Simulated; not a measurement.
# What PBE and PBE0 cost for CuPH4S

CuPH4S has 7 atoms, and is taken here with a charge of +1 and with spin multiplicity 2. A run at the PBE0-D4/def2-TZVP level (143 basis functions) needed 2.4 s, on 4 threads of an Arm Neoverse V2, building on an earlier run. Every run below took under ten seconds.

Neighbour distances: Cu–S 2.14 Å, Cu–P 2.16 Å, S–H 1.36 Å, P–H 1.42 Å. Single points, run with an electronic-structure code. Settings: def2-TZVP (143 functions); unrestricted; no search from other starts; started from an earlier run. Each run used 4 threads of an Arm Neoverse V2.

| Method | Energy (hartree) | Wall time |
| --- | --- | --- |
| PBE-D4 | −2381.68697 | 1.6 s |
| r²SCAN-D4 | −2382.19479 | 3.8 s |
| PBE0-D4 | −2381.74250 | 2.4 s |

No ratio to PBE-D4 is drawn for r²SCAN-D4 or PBE0-D4, because of a start from an earlier run.

The PBE0-D4 run was launched with `dft run in.yaml --threads 4 --pin off --events-out ev --progress --plain --max-ram 3916MiB`.

Times are wall-clock times, each measured once on a host shared with other jobs, which makes it rough. The program was a development build of December 2026, and later builds may differ in speed. Results belong to these settings; their convergence is not shown here.
